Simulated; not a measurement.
What r²SCAN and CCSD(T) cost for C2H2FS

C2H2FS (SMILES FC1C=[S+]1) has 6 atoms, and is taken here with a charge of +1 and with spin multiplicity 1. A run at the CCSD(T)/def2-TZVPP level (163 basis functions) needed 1.8 min, on 1 thread of an AMD EPYC (Zen 3). Every run below took under five minutes.

Neighbour distances: C–S 1.61 to 1.88 Å, C–F 1.32 Å, C–C 1.46 Å, C–H 1.08 to 1.09 Å. Single points, run with an electronic-structure code. Hardware for each run: 1 thread of an AMD EPYC (Zen 3).

Method     Basis                    Energy (hartree)  Wall time  Notes
r²SCAN-D4  def2-SVP (70 functions)  −574.68545        3.3 s      no search from other starts
HF         STO-3G (26 functions)    −566.86744        0.43 s

No ratio is drawn from the two times, since the runs differ in settings.

Another geometry was used too. Neighbour distances: C–S 1.62 to 1.99 Å, C–F 1.31 Å, C–C 1.45 Å, C–H 1.09 Å. Single point, run with an electronic-structure code. Settings: def2-TZVPP (163 functions). CCSD(T) (8 frozen orbitals) took 1.8 min on 1 thread of an AMD EPYC (Zen 3). Result: energy −574.36210 hartree, correlation energy −0.78003 hartree.

The CCSD(T)/def2-TZVPP run was launched with:
    dft run input.yaml --threads 1 --pin off --max-ram 2610MiB --events-out events.jsonl --progress --plain --runs-dir runs

Times are wall-clock times, each measured once on a shared host, where other jobs can slow it. The times of the program are those of a development build of December 2026. Unless noted, its times include a search for a lower state from other starts. The results hold for the settings shown, and need not be converged.
